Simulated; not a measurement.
# How long does CCSD(T) take for C3H3F2N?

C3H3F2N (SMILES NC=C=C(F)F) has 9 atoms, and is taken here as neutral and with spin multiplicity 1. A run at the CCSD(T)/def2-TZVPP level (228 basis functions) needed 2.3 min, on 4 threads of an Arm Neoverse V1. Every run below took under five minutes.

Neighbour distances include: C–F 1.33 Å, C–N 1.37 Å, C–C 1.29 to 1.31 Å, N–H 1.00 to 1.01 Å. Single points, computed with an electronic-structure code. Each run used 4 threads of an Arm Neoverse V1.

| Method | Basis | Energy (hartree) | Correlation energy (hartree) | HOMO–LUMO gap (eV) | Dipole (D) | Wall time | Notes |
| --- | --- | --- | --- | --- | --- | --- | --- |
| PBE-D4 | def2-TZVPP (228 functions) | −370.25933 | – | 4.58 | 3.70 | 2.0 s | also forces |
| r²SCAN-D4 | def2-TZVPP (228 functions) | −370.46819 | – | 5.01 | 3.80 | 3.3 s | also forces |
| B3LYP-D4 | def2-TZVPP (228 functions) | −370.65755 | – | 6.29 | 3.87 | 3.1 s | also forces |
| PBE0-D4 | def2-TZVPP (228 functions) | −370.25861 | – | 6.75 | – | 2.1 s |  |
| ωB97X-V | def2-TZVPP (228 functions) | −370.52020 | – | 11.23 | – | 5.5 s |  |
| B2PLYP | def2-TZVPP (228 functions) | −370.39448 | – | – | – | 4.2 s | 6 frozen orbitals |
| MP2 | def2-QZVPP (432 functions) | −370.02231 | −1.25723 | – | – | 16 s | 6 frozen orbitals |
| CCSD(T) | def2-TZVPP (228 functions) | −369.97920 | −1.23016 | – | – | 2.3 min | 6 frozen orbitals |

With matching settings and hardware, r²SCAN-D4/def2-TZVPP took about 1.7 times as long as PBE-D4/def2-TZVPP, and B3LYP-D4/def2-TZVPP about 1.6 times. No ratio to PBE-D4/def2-TZVPP is drawn for the other higher levels, since the runs differ in settings.

The CCSD(T)/def2-TZVPP run was launched with `dft run in.yaml --threads 4 --pin off --events-out ev --progress --plain --max-ram 10444MiB`.

Each time is the wall time of a single run on a shared host, where other jobs can slow it. The times of the program are those of a development build of December 2026. Unless noted, its times include a search for a lower state from other starts. Results belong to these settings; their convergence is not shown here.
